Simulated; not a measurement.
# C2H3F2O: results and run times by method

C2H3F2O (SMILES FC1(F)C[OH+]1) has 8 atoms, and is taken here with a charge of +1 and with spin multiplicity 1. A run at the r²SCAN-D4/def2-SVP level (85 basis functions) took 4.8 s, on 1 thread of an AMD EPYC (Zen 3). Every run below took under ten seconds.

Neighbour distances include: C–F 1.29 to 1.30 Å, C–O 1.46 to 1.48 Å, C–C 1.46 Å, O–H 0.99 Å. Single points, run with an electronic-structure code. Each run used 1 thread of an AMD EPYC (Zen 3).
- r²SCAN-D4 (def2-SVP, 85 functions; no search from other starts): 4.8 s; energy −352.11646 hartree
- HF (STO-3G, 28 functions): 0.77 s; energy −346.20021 hartree

No ratio is drawn from the two times, since the runs differ in settings.

The r²SCAN-D4/def2-SVP run was launched with `dft run input.yaml --threads 1 --pin off --max-ram 2610MiB --events-out events.jsonl --progress --plain --runs-dir runs`.

Times are wall-clock times, each measured once on a host shared with other jobs, which makes it rough. The program was a development build of December 2026, and later builds may differ in speed. Unless noted, its times include a search for a lower state from other starts. The results hold for the settings shown, and need not be converged.
